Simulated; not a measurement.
# What r²SCAN and CCSD(T) cost for C4H4BClF2

C4H4BClF2 (SMILES C=CC(Cl)=CB(F)F) has 12 atoms, and is taken here as neutral and with spin multiplicity 1. A run at the CCSD(T)/def2-SVP level (136 basis functions) finished in 24 s, on 4 threads of an Arm Neoverse V2. Every run below took under a minute.

Neighbour distances include: C–Cl 1.76 Å, B–F 1.33 Å, C–C 1.34 to 1.46 Å, B–C 1.54 Å. Single points, run with an electronic-structure code. Each one ran with 4 threads of an Arm Neoverse V2.
- MP2 (def2-TZVPP, 315 functions; 12 frozen orbitals): 7.5 s; energy −838.54100 hartree, correlation energy −1.40890 hartree
- CCSD(T) (def2-SVP, 136 functions; 12 frozen orbitals): 24 s; energy −837.71257 hartree, correlation energy −1.18758 hartree

No cost ratio is given, since the runs differ in settings.

Another geometry was used too. Neighbour distances include: C–Cl 1.73 Å, B–F 1.32 Å, C–C 1.33 to 1.45 Å, B–C 1.54 Å. Single point, computed with an electronic-structure code. Settings: def2-SVP (136 functions); no search from other starts. r²SCAN-D4 took 1.6 s on 4 threads of an Arm Neoverse V2. Result: energy −839.01486 hartree.

The CCSD(T)/def2-SVP run was launched with `dft run input.yaml --threads 4 --pin off --max-ram 7830MiB --events-out events.jsonl --progress --plain --runs-dir runs`.

Each time is the wall time of a single run on a shared host, where other jobs can slow it. The times of the program are those of a development build of December 2026. Unless noted, its times include a search for a lower state from other starts. Results belong to these settings; their convergence is not shown here.
